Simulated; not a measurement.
# What LDA and CCSD(T) cost for C2H10BNO

C2H10BNO (SMILES C[B-](C)([NH3+])O) has 15 atoms, and is taken here as neutral and with spin multiplicity 1. A run at the CCSD(T)/def2-TZVPP level (295 basis functions) finished in 13 min, on 4 threads of an Arm Neoverse V2.

Neighbour distances include: B–O 1.44 Å, B–N 1.72 Å, B–C 1.61 Å, O–H 0.96 Å. Single points, computed with an electronic-structure code. Each one ran with 4 threads of an Arm Neoverse V2.

| Method | Basis | Energy (hartree) | Correlation energy (hartree) | HOMO–LUMO gap (eV) | Dipole (D) | Wall time | Notes |
| --- | --- | --- | --- | --- | --- | --- | --- |
| LDA | def2-TZVPP (295 functions) | −235.17062 | – | 5.05 | – | 1.4 s |  |
| revPBE-D4 | def2-TZVPP (295 functions) | −237.18631 | – | 5.04 | – | 2.3 s |  |
| B97M-V | def2-TZVPP (295 functions) | −237.21598 | – | 5.64 | – | 9.5 s |  |
| r²SCAN-D4 | def2-TZVPP (295 functions) | −237.09926 | – | 6.07 | 4.47 | 5.5 s | also forces |
| HSE06-D4 | def2-TZVPP (295 functions) | −236.94533 | – | 6.56 | – | 3.4 s |  |
| PBE0-D4 | def2-TZVPP (295 functions) | −236.95971 | – | 7.34 | – | 3.0 s |  |
| ωB97X-V | def2-TZVPP (295 functions) | −237.16272 | – | 11.63 | – | 8.0 s |  |
| B2PLYP | def2-TZVPP (295 functions) | −237.03342 | – | – | – | 6.5 s | 5 frozen orbitals |
| MP2 | def2-QZVPP (585 functions) | −236.75029 | −1.01705 | – | – | 31 s | 5 frozen orbitals |
| RPA@PBE | def2-TZVPP (295 functions) | −237.23580 | −1.56213 | – | – | 7.0 s | 5 frozen orbitals |
| CCSD(T) | def2-TZVPP (295 functions) | −236.75699 | −1.03493 | – | – | 13 min | 5 frozen orbitals |

With matching settings and hardware, B2PLYP/def2-TZVPP took about 4.7 times as long as LDA/def2-TZVPP, RPA@PBE/def2-TZVPP about 5.0 times and CCSD(T)/def2-TZVPP about 580 times. No ratio to LDA/def2-TZVPP is drawn for r²SCAN-D4/def2-TZVPP or MP2/def2-QZVPP, since the runs differ in settings.

The CCSD(T)/def2-TZVPP run was launched with `dft run in.yaml --threads 4 --pin off --events-out ev --progress --plain --max-ram 10444MiB`.

Times are wall-clock times, each measured once on a host shared with other jobs, which makes it rough. The times of the program are those of a development build of December 2026. Unless noted, its times include a search for a lower state from other starts. The results hold for the settings shown, and need not be converged.
